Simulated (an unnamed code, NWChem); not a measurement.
# CH4FOSb: results and run times by method

CH4FOSb (SMILES C[O][SbH][F]) has 8 atoms, and is taken here as neutral and with spin multiplicity 1. A run at the PBE0/3-21G level (66 basis functions) took 32 s in NWChem, on 1 thread of an Intel Xeon Platinum 8259CL (Cascade Lake).

Neighbour distances include: Sb–F 1.92 Å, Sb–O 1.94 Å, C–O 1.41 Å, Sb–H 1.73 Å. Single points with forces, computed with NWChem 7.3.0. Each one ran with 1 thread of an Intel Xeon Platinum 8259CL (Cascade Lake).

| Method | Basis | Energy (hartree) | HOMO–LUMO gap (eV) | Dipole (D) | Wall time | Notes |
| --- | --- | --- | --- | --- | --- | --- |
| PBE | def2-SVP | −455.42830 | – | – | 70 s | core potential |
| HF | 3-21G (66 functions) | −6499.00649 | – | 2.09 | 14 s |  |
| PBE0 | 3-21G (66 functions) | −6502.05240 | 6.97 | 1.58 | 32 s |  |

No ratio to PBE/def2-SVP is drawn for PBE0/3-21G, since the runs differ in settings.

Neighbour distances at the start include: Sb–F 1.97 Å, Sb–O 2.00 Å, C–O 1.42 Å, Sb–H 1.76 Å. Geometry optimisations, run with the unnamed code. Settings: def2-SVP (88 functions); core potential. Hardware for each run: 1 thread of an Arm Neoverse V2.

| Method | Energy (hartree) | Dipole (D) |
| --- | --- | --- |
| PBE-D4 | −455.43762 | 1.83 |
| r²SCAN-D4 | −455.65292 | 1.89 |

The PBE0/3-21G run was launched with `nwchem sp.nw > sp.out`.

Each time is the wall time of a single run on a host shared with other jobs, which makes it rough. Results belong to these settings; their convergence is not shown here.
